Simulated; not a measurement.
# Timings for AlSiH3SO: PBE, CCSD(T) and more

AlSiH3SO has 7 atoms, and is taken here as neutral and with spin multiplicity 1. A run at the CCSD(T)/def2-TZVPP level (199 basis functions) took 61 s, on 2 threads of an Arm Neoverse V1.

Neighbour distances: Si–O 1.63 Å, Al–O 1.74 Å, S–H 1.34 to 1.36 Å, Si–H 1.54 Å. No bond of normal length joins H2S and AlSiHO, which come within 2.68 Å. Single points, computed with an electronic-structure code. Settings: def2-TZVPP (199 functions). Each one ran with 2 threads of an Arm Neoverse V1.
- PBE-D4: 2.7 s; energy −1006.70353 hartree
- r²SCAN-D4: 6.5 s; energy −1007.10781 hartree
- B3LYP-D4: 3.9 s; energy −1007.31444 hartree
- PBE0-D4: 4.3 s; energy −1006.77881 hartree, HOMO–LUMO gap 4.05 eV
- ωB97M-V: 12 s; energy −1007.16014 hartree
- CCSD(T) (16 frozen orbitals): 61 s; energy −1005.75193 hartree, correlation energy −0.66142 hartree

On like hardware and at like settings, r²SCAN-D4 took about 2.4 times as long as PBE-D4, ωB97M-V about 4.3 times and CCSD(T) about 23 times.

The CCSD(T) run was launched with `dft run in.yaml --threads 2 --pin off --events-out ev --progress --plain --max-ram 4352MiB`.

Times are wall-clock times, each measured once on a host shared with other jobs, which makes it rough. The program was a development build of December 2026, and later builds may differ in speed. Unless noted, its times include a search for a lower state from other starts. Results belong to these settings; their convergence is not shown here.
